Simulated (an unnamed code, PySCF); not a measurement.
# Timings for GaH5S: PBE and more

GaH5S has 7 atoms, and is taken here as neutral and with spin multiplicity 3, which need not be its ground state.

Neighbour distances: Ga–S 2.60 Å, Ga–H 1.57 to 1.58 Å, S–H 1.34 Å. Single points, computed with the unnamed code. Settings: def2-TZVP (115 functions); unrestricted; no search from other starts. Hardware for each run: 4 threads of an Intel Xeon at 2.5 GHz.

| Method | Energy (hartree) | Wall time | Notes |
| --- | --- | --- | --- |
| PBE-D4 | −2325.35443 | 7.5 s | started from an earlier run |
| r²SCAN-D4 | −2325.78043 | 16 s | started from an earlier run |
| PBE0-D4 | −2325.42109 | 18 s |  |

No ratio to PBE-D4 is drawn for r²SCAN-D4 or PBE0-D4, because of different settings or a start from an earlier run.

Neighbour distances: Ga–S 2.60 Å, Ga–H 1.57 to 1.58 Å, S–H 1.34 Å. Single point, run with PySCF 2.14.0. Settings: cc-pVDZ (70 functions); unrestricted; CCSD(T) (14 frozen orbitals). Result: energy −2323.69414 hartree, correlation energy −0.30096 hartree.

The CCSD(T)/cc-pVDZ run was launched with `OMP_NUM_THREADS=1 python run.py`.

Times are wall-clock times, each measured once on a shared host, where other jobs can slow it. The times of the unnamed code are those of a development build of December 2026. The results hold for the settings shown, and need not be converged.
